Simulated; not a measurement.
Timings for C3H7BGaN: r²SCAN, CCSD(T) and more

C3H7BGaN (SMILES B[CH](C#N)[GaH][CH3]) has 13 atoms, and is taken here as neutral and with spin multiplicity 1. A run at the CCSD(T)/def2-SVP level (137 basis functions) finished in 46 s, on 2 threads of an Intel Xeon at 2.7 GHz. Every run below took under a minute.

Neighbour distances include: Ga–C 1.97 to 2.10 Å, C–N 1.17 Å, C–C 1.44 Å, B–C 1.52 Å. Single points, computed with an electronic-structure code. Each one ran with 2 threads of an Intel Xeon at 2.7 GHz.

Method   Basis                       Energy (hartree)  Correlation energy (hartree)  Wall time  Notes
MP2      def2-TZVPP (301 functions)  −2121.13115       −1.01796                      16 s       14 frozen orbitals
CCSD(T)  def2-SVP (137 functions)    −2120.57524       −0.93349                      46 s       14 frozen orbitals

No ratio is drawn from the two times, since the runs differ in settings.

Another geometry was used too. Neighbour distances include: Ga–C 2.04 to 2.12 Å, C–N 1.15 Å, C–C 1.42 Å, B–C 1.53 Å. Single point, computed with an electronic-structure code. Settings: def2-SVP (137 functions); no search from other starts. r²SCAN-D4 took 2.6 s on 2 threads of an Intel Xeon at 2.7 GHz. Result: energy −2122.41837 hartree, HOMO–LUMO gap 3.85 eV.

The CCSD(T)/def2-SVP run was launched with:
    dft run input.yaml --threads 2 --pin off --max-ram 5220MiB --events-out events.jsonl --progress --plain --runs-dir runs

Times are wall-clock times, each measured once on a shared host, where other jobs can slow it. The times of the program are those of a development build of December 2026. Unless noted, its times include a search for a lower state from other starts. Results belong to these settings; their convergence is not shown here.
